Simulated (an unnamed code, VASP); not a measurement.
BaOs at 2 levels of theory: results, times and hardware

The system is a crystal of composition BaOs. A run at the r²SCAN level (2 atoms, 6×6×4 k mesh) finished in 7.7 s in the unnamed code, on 1 thread of an AMD EPYC 7R43 (Zen 3).

Cell: 2 atoms, space group P4/mmm, edges of 3.440, 3.440 and 4.509 Å, angles of 90°, 26.67 Å³ per atom. Single points with forces and stress, computed with the unnamed code. Settings: a 6×6×4 k mesh; no spin polarisation. Each run used 1 thread of an AMD EPYC 7R43 (Zen 3).

Method  Basis        Gap (eV)  Pressure (GPa)  Wall time
PBE     PAW, 420 eV  none      −2.2            2.7 s
r²SCAN  PAW, 500 eV  none      −3.0            7.7 s

No cost ratio is given, since the runs differ in settings.

Starting cell: 2 atoms, space group P4/mmm, edges of 3.127, 3.127 and 4.890 Å, angles of 90°, 23.91 Å³ per atom. Relaxation of cell and atoms, run with VASP 6.6.1. Settings: plane waves to 600 eV with PAW (Ba_sv, Os); an 18×18×12 k mesh; no spin polarisation; r²SCAN with 1 MPI rank on an AMD EPYC (Zen 5). Result: relaxed volume 25.01 Å³/atom, no gap.

The r²SCAN (unnamed code) run was launched with:
    dft run input.yaml --threads 1 --pin off --max-ram 2560MiB --backend cpu --events-out ev --progress --plain --runs-dir out

Times are wall-clock times, each measured once on a host shared with other jobs, which makes it rough. The times of the unnamed code are those of a development build of December 2026. The results hold for the settings shown, and need not be converged.
